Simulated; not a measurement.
# The cost of calculations on C5H5ClN2O

C5H5ClN2O (SMILES Clc1ncn2c1COC2) has 14 atoms, and is taken here as neutral and with spin multiplicity 1. A run at the r²SCAN-D4/def2-SVP level (155 basis functions) took 2.9 s, on 4 threads of an Arm Neoverse V1. Every run below took under ten seconds.

Neighbour distances include: C–Cl 1.70 Å, C–O 1.41 to 1.43 Å, C–N 1.31 to 1.43 Å, C–C 1.37 to 1.48 Å. Single points, computed with an electronic-structure code. Hardware for each run: 4 threads of an Arm Neoverse V1.
- r²SCAN-D4 (def2-SVP, 155 functions; no search from other starts): 2.9 s; energy −837.77570 hartree
- HF (STO-3G, 54 functions): 0.30 s; energy −825.82161 hartree

No cost ratio is given, since the runs differ in settings.

The r²SCAN-D4/def2-SVP run was launched with `dft run input.yaml --threads 4 --pin off --max-ram 7830MiB --events-out events.jsonl --progress --plain --runs-dir runs`.

Each time is the wall time of a single run on a host shared with other jobs, which makes it rough. The program was a development build of December 2026, and later builds may differ in speed. Unless noted, its times include a search for a lower state from other starts. The results hold for the settings shown, and need not be converged.
